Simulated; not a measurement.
# The cost of calculations on CH7BSSi

CH7BSSi (SMILES C[SiH2]BS) has 11 atoms, and is taken here as neutral and with spin multiplicity 1. A run at the CCSD(T)/def2-TZVPP level (244 basis functions) needed 4.4 min, on 2 threads of an AMD EPYC 9B14. Every run below took under five minutes.

Neighbour distances include: B–S 1.76 Å, Si–C 1.88 Å, B–Si 2.01 Å, S–H 1.35 Å. Single points, run with an electronic-structure code. Each one ran with 2 threads of an AMD EPYC 9B14.

| Method | Basis | Energy (hartree) | Correlation energy (hartree) | HOMO–LUMO gap (eV) | Dipole (D) | Wall time | Notes |
| --- | --- | --- | --- | --- | --- | --- | --- |
| BLYP-D4 | def2-TZVPP (244 functions) | −754.88059 | – | 4.18 | – | 2.4 s |  |
| revPBE-D4 | def2-TZVPP (244 functions) | −754.78735 | – | 4.15 | – | 2.2 s |  |
| B97M-V | def2-TZVPP (244 functions) | −754.75631 | – | 4.63 | – | 9.0 s |  |
| r²SCAN-D4 | def2-TZVPP (244 functions) | −754.81929 | – | 4.58 | 0.84 | 4.7 s | also forces |
| HSE06-D4 | def2-TZVPP (244 functions) | −754.55295 | – | 5.42 | – | 3.5 s |  |
| PBE0-D4 | def2-TZVPP (244 functions) | −754.57244 | – | 6.20 | – | 3.1 s |  |
| r²SCAN0-D4 | def2-TZVPP (244 functions) | −754.80861 | – | 6.49 | – | 4.8 s |  |
| B2PLYP | def2-TZVPP (244 functions) | −754.59691 | – | – | – | 6.0 s | 12 frozen orbitals |
| MP2 | def2-QZVPP (464 functions) | −753.81024 | −0.62753 | – | – | 21 s | 12 frozen orbitals |
| RPA@PBE | def2-TZVPP (244 functions) | −754.17313 | −1.06402 | – | – | 4.8 s | 12 frozen orbitals |
| CCSD(T) | def2-TZVPP (244 functions) | −753.83410 | −0.67452 | – | – | 4.4 min | 12 frozen orbitals |

At the same numerical settings on the same kind of machine, B2PLYP/def2-TZVPP took about 2.5 times as long as BLYP-D4/def2-TZVPP, RPA@PBE/def2-TZVPP about 2.0 times and CCSD(T)/def2-TZVPP about 110 times. No ratio to BLYP-D4/def2-TZVPP is drawn for r²SCAN-D4/def2-TZVPP or MP2/def2-QZVPP, since the runs differ in settings.

The CCSD(T)/def2-TZVPP run was launched with `dft run in.yaml --threads 2 --pin off --events-out ev --progress --plain --max-ram 4352MiB`.

Each time is the wall time of a single run on a host shared with other jobs, which makes it rough. The program was a development build of December 2026, and later builds may differ in speed. Unless noted, its times include a search for a lower state from other starts. The results hold for the settings shown, and need not be converged.
